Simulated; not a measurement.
# The cost of calculations on B3N3H5OF

B3N3H5OF (SMILES OB1NBNB(F)N1) has 13 atoms, and is taken here as neutral and with spin multiplicity 1. A run at the CCSD(T)/def2-SVP level (137 basis functions) took 1.7 min, on 2 threads of an AMD EPYC (Zen 3). Every run below took under five minutes.

Neighbour distances include: B–F 1.34 Å, B–O 1.37 Å, B–N 1.42 to 1.44 Å, O–H 0.96 Å. Single points, computed with an electronic-structure code. Each run used 2 threads of an AMD EPYC (Zen 3).

| Method | Basis | Energy (hartree) | Correlation energy (hartree) | Wall time | Notes |
| --- | --- | --- | --- | --- | --- |
| MP2 | def2-TZVPP (318 functions) | −416.56235 | −1.37295 | 28 s | 8 frozen orbitals |
| CCSD(T) | def2-SVP (137 functions) | −415.86599 | −1.16355 | 1.7 min | 8 frozen orbitals |

No cost ratio is given, since the runs differ in settings.

Another geometry was used too. Neighbour distances include: B–F 1.35 Å, B–O 1.36 Å, B–N 1.41 to 1.43 Å, O–H 0.96 Å. Single point, run with an electronic-structure code. Settings: def2-SVP (137 functions); no search from other starts. r²SCAN-D4 took 5.7 s on 2 threads of an AMD EPYC (Zen 3). Result: energy −416.73817 hartree, HOMO–LUMO gap 6.94 eV.

The CCSD(T)/def2-SVP run was launched with `dft run input.yaml --threads 2 --pin off --max-ram 5220MiB --events-out events.jsonl --progress --plain --runs-dir runs`.

Each time is the wall time of a single run on a host shared with other jobs, which makes it rough. The times of the program are those of a development build of December 2026. Unless noted, its times include a search for a lower state from other starts. Results belong to these settings; their convergence is not shown here.
